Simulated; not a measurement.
# How long does CCSD(T) take for BGeH3S?

BGeH3S has 6 atoms, and is taken here as neutral and with spin multiplicity 1. A run at the CCSD(T)/def2-TZVPP level (163 basis functions) finished in 42 s, on 2 threads of an Arm Neoverse V1.

Neighbour distances include: B–Ge 2.06 Å, B–S 1.77 Å, Ge–H 1.59 Å, S–H 1.35 Å. Single points, computed with an electronic-structure code. Settings: def2-TZVPP (163 functions). Hardware for each run: 2 threads of an Arm Neoverse V1.

| Method | Energy (hartree) | Correlation energy (hartree) | HOMO–LUMO gap (eV) | Wall time | Notes |
| --- | --- | --- | --- | --- | --- |
| PBE-D4 | −2501.31099 | – | – | 2.1 s |  |
| r²SCAN-D4 | −2501.77980 | – | – | 4.8 s |  |
| B3LYP-D4 | −2501.91864 | – | – | 3.1 s |  |
| PBE0-D4 | −2501.40117 | – | 3.65 | 3.0 s |  |
| ωB97M-V | −2501.68061 | – | – | 11 s |  |
| CCSD(T) | −2499.89040 | −0.57005 | – | 42 s | 15 frozen orbitals |

At the same numerical settings on the same kind of machine, r²SCAN-D4 took about 2.3 times as long as PBE-D4, ωB97M-V about 5.2 times and CCSD(T) about 20 times.

The CCSD(T) run was launched with `dft run in.yaml --threads 2 --pin off --events-out ev --progress --plain --max-ram 4352MiB`.

Times are wall-clock times, each measured once on a shared host, where other jobs can slow it. The program was a development build of December 2026, and later builds may differ in speed. Unless noted, its times include a search for a lower state from other starts. The results hold for the settings shown, and need not be converged.
